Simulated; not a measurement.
How long does CCSD(T) take for C3H7BO2?

C3H7BO2 (SMILES COC1(O)BC1) has 13 atoms, and is taken here as neutral and with spin multiplicity 1. A run at the CCSD(T)/def2-TZVPP level (284 basis functions) needed 6.8 min, on 4 threads of an Arm Neoverse V1. Every run below took under ten minutes.

Neighbour distances include: C–O 1.38 to 1.41 Å, C–C 1.52 Å, B–C 1.54 Å, O–H 0.97 Å. Single points, computed with an electronic-structure code. Hardware for each run: 4 threads of an Arm Neoverse V1.

Method     Basis                       Energy (hartree)  Correlation energy (hartree)  HOMO–LUMO gap (eV)  Dipole (D)  Wall time  Notes
PBE-D4     def2-TZVPP (284 functions)  −293.50808        –                             2.96                0.60        3.3 s      also forces
r²SCAN-D4  def2-TZVPP (284 functions)  −293.69758        –                             3.53                0.54        6.5 s      also forces
B3LYP-D4   def2-TZVPP (284 functions)  −293.88230        –                             4.88                0.43        6.5 s      also forces
PBE0-D4    def2-TZVPP (284 functions)  −293.52720        –                             5.29                –           3.5 s
ωB97X-V    def2-TZVPP (284 functions)  −293.77181        –                             9.94                –           9.5 s
B2PLYP     def2-TZVPP (284 functions)  −293.62289        –                             –                   –           8.0 s      6 frozen orbitals
MP2        def2-QZVPP (552 functions)  −293.27736        −1.14825                      –                   –           35 s       6 frozen orbitals
CCSD(T)    def2-TZVPP (284 functions)  −293.27018        −1.15447                      –                   –           6.8 min    6 frozen orbitals

With matching settings and hardware, r²SCAN-D4/def2-TZVPP took about 2.0 times as long as PBE-D4/def2-TZVPP, and B3LYP-D4/def2-TZVPP about 2.0 times. No ratio to PBE-D4/def2-TZVPP is drawn for the other higher levels, since the runs differ in settings.

The CCSD(T)/def2-TZVPP run was launched with:
    dft run in.yaml --threads 4 --pin off --events-out ev --progress --plain --max-ram 10444MiB

Times are wall-clock times, each measured once on a host shared with other jobs, which makes it rough. The program was a development build of December 2026, and later builds may differ in speed. Unless noted, its times include a search for a lower state from other starts. Results belong to these settings; their convergence is not shown here.
